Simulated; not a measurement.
# LaSc3N4: results and run times by method

The system is a crystal of composition LaSc3N4. A run at the r²SCAN level (8 atoms, 8×8×8 k mesh) needed 17 s, on 2 threads of an Arm Neoverse V2. Every run below took under a minute.

Cell: 8 atoms, space group I4/mmm, edges of 5.780 Å, angles of 131.1°, 131.1° and 71.6°, 13.41 Å³ per atom. Single points with forces, stress and bands on a path, computed with an electronic-structure code. Settings: an 8×8×8 k mesh; no spin polarisation. Each run used 2 threads of an Arm Neoverse V2.

| Method | Basis | Gap (eV) | Pressure (GPa) | Largest force (eV/Å) | Wall time |
| --- | --- | --- | --- | --- | --- |
| PBE | PAW, 420 eV | none | 1.0 | 0.092 | 7.9 s |
| r²SCAN | PAW, 500 eV | none | 0.0 | 0.000 | 17 s |

No ratio is drawn from the two times, since the runs differ in settings.

The r²SCAN run was launched with `dft run input.yaml --threads 2 --pin off --max-ram 3686MiB --backend cpu --events-out ev --progress --plain --runs-dir out`.

Each time is the wall time of a single run on a host shared with other jobs, which makes it rough. The times of the program are those of a development build of December 2026. The results hold for the settings shown, and need not be converged.
